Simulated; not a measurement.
Timings for B2SiH6: PBE, CCSD(T) and more

B2SiH6 has 9 atoms, and is taken here as neutral and with spin multiplicity 1. A run at the CCSD(T)/def2-TZVPP level (188 basis functions) needed 27 s, on 2 threads of an Arm Neoverse V2. Every run below took under a minute.

Neighbour distances: B–Si 1.87 to 2.21 Å, B–B 1.67 Å, Si–H 1.48 Å, B–H 1.18 to 1.36 Å. Single points, run with an electronic-structure code. Settings: def2-TZVPP (188 functions). Each one ran with 2 threads of an Arm Neoverse V2.

Method     Energy (hartree)  Correlation energy (hartree)  HOMO–LUMO gap (eV)  Wall time  Notes
PBE-D4     −342.51148        –                             –                   1.9 s
r²SCAN-D4  −342.68775        –                             –                   3.6 s
B3LYP-D4   −342.79560        –                             –                   2.8 s
PBE0-D4    −342.55629        –                             5.33                2.5 s
ωB97M-V    −342.68082        –                             –                   8.0 s
CCSD(T)    −342.15365        −0.42930                      –                   27 s       7 frozen orbitals

With matching settings and hardware, r²SCAN-D4 took about 2.0 times as long as PBE-D4, ωB97M-V about 4.3 times and CCSD(T) about 14 times.

The CCSD(T) run was launched with:
    dft run in.yaml --threads 2 --pin off --events-out ev --progress --plain --max-ram 4352MiB

Each time is the wall time of a single run on a shared host, where other jobs can slow it. The times of the program are those of a development build of December 2026. Unless noted, its times include a search for a lower state from other starts. The results hold for the settings shown, and need not be converged.
